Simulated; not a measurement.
# What HF and r²SCAN cost for C2H5GaGe

C2H5GaGe has 9 atoms, and is taken here as neutral and with spin multiplicity 1. A run at the r²SCAN-D4/def2-SVP level (117 basis functions) took 2.2 s, on 2 threads of an Intel Xeon Platinum 8375C (Ice Lake). Every run below took under ten seconds.

Neighbour distances include: Ga–Ge 2.51 Å, Ge–C 2.02 Å, C–C 1.33 Å, Ge–H 1.63 Å. Single points, run with an electronic-structure code. Each one ran with 2 threads of an Intel Xeon Platinum 8375C (Ice Lake).

| Method | Basis | Energy (hartree) | HOMO–LUMO gap (eV) | Wall time | Notes |
| --- | --- | --- | --- | --- | --- |
| r²SCAN-D4 | def2-SVP (117 functions) | −4080.36780 | 2.57 | 2.2 s | no search from other starts |
| HF | STO-3G (51 functions) | −4030.16366 | – | 2.7 s |  |

No cost ratio is given, since the runs differ in settings.

The r²SCAN-D4/def2-SVP run was launched with `dft run input.yaml --threads 2 --pin off --max-ram 4350MiB --events-out events.jsonl --progress --plain --runs-dir runs`.

Times are wall-clock times, each measured once on a shared host, where other jobs can slow it. The program was a development build of December 2026, and later builds may differ in speed. Unless noted, its times include a search for a lower state from other starts. The results hold for the settings shown, and need not be converged.
